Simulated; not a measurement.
The cost of calculations on Ca3SnH2

The system is a crystal of composition Ca3SnH2. A run at the PBE0 level (12 atoms, 2×2×4 k mesh) took 96 s, on 4 threads of an Intel Xeon Platinum 8259CL (Cascade Lake). Every run below took under ten minutes.

Starting cell: 12 atoms, space group Cmcm, edges of 7.209, 7.209 and 5.220 Å, angles of 90°, 90° and 104.1°, 21.93 Å³ per atom. Relaxations of cell and atoms, computed with an electronic-structure code. Settings: no spin polarisation.

Method  Basis                         k mesh  Relaxed volume (Å³/atom)  Gap (eV)  Wall time  Hardware
PBE     PAW, 420 eV                   6×6×8   22.16                     0.12      4.9 min    1 thread, Arm Neoverse V2
r²SCAN  PAW (an earlier set), 500 eV  4×4×6   21.95                     0.39      85 s       4 threads, Intel Xeon Platinum 8259CL (Cascade Lake)

No ratio is drawn from the two times, since the runs differ in hardware and settings.

Another cell: 12 atoms, space group Cmcm, edges of 7.204, 7.204 and 5.235 Å, angles of 90°, 90° and 104.2°, 21.95 Å³ per atom. Single point with forces, stress, DOS, Bader charges, populations and fields on a grid, run with an electronic-structure code. Settings: plane waves to 420 eV with PAW (an earlier set); a 2×2×4 k mesh; no spin polarisation. PBE0 took 96 s on 4 threads of an Intel Xeon Platinum 8259CL (Cascade Lake). Result: gap 1.17 eV, pressure 0.2 GPa, largest force 0.037 eV/Å.

The PBE0 run was launched with:
    dft run input.yaml --threads 4 --pin off --max-ram 10240MiB --backend cpu --events-out ev --progress --plain --runs-dir out

Times are wall-clock times, each measured once on a shared host, where other jobs can slow it. The times of the program are those of a development build of December 2026. Gaps are read on the k mesh, which can miss the band edges. Results belong to these settings; their convergence is not shown here.
